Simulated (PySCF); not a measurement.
C3H9GaO at 5 levels of theory: results, times and hardware

C3H9GaO (SMILES CCC[O][GaH2]) has 14 atoms, and is taken here as neutral and with spin multiplicity 1. An NMR calculation at the B3LYP/pcSseg-1 level (154 basis functions) needed 14 s in PySCF, on 1 thread of an Arm Neoverse V1. Every run below took under a minute.

Neighbour distances include: Ga–O 1.79 Å, C–O 1.40 Å, C–C 1.52 Å, Ga–H 1.56 to 1.57 Å. NMR calculations, run with PySCF 2.14.0 (with in-house routines). Settings: pcSseg-1 (154 functions); density fitting. Hardware for each run: 1 thread of an Arm Neoverse V1.

Method     Mean C shielding (ppm)  Mean H shielding (ppm)  HOMO–LUMO gap (eV)  Wall time
OPBE       145.9                   28.42                   4.68                23 s
PBE        138.3                   28.26                   4.43                22 s
B3LYP      138.2                   28.57                   6.09                14 s
CAM-B3LYP  142.8                   28.56                   8.90                20 s
PBE0       144.9                   28.49                   6.59                14 s

With matching settings and hardware, B3LYP took about 0.61 times as long as PBE. A ratio under one can come from fewer iterations or a quieter host. No ratio to PBE is drawn for CAM-B3LYP or PBE0, because of possibly different loads on the hosts.

Times are wall-clock times, each measured once on a host shared with other jobs, which makes it rough. Results belong to these settings; their convergence is not shown here.
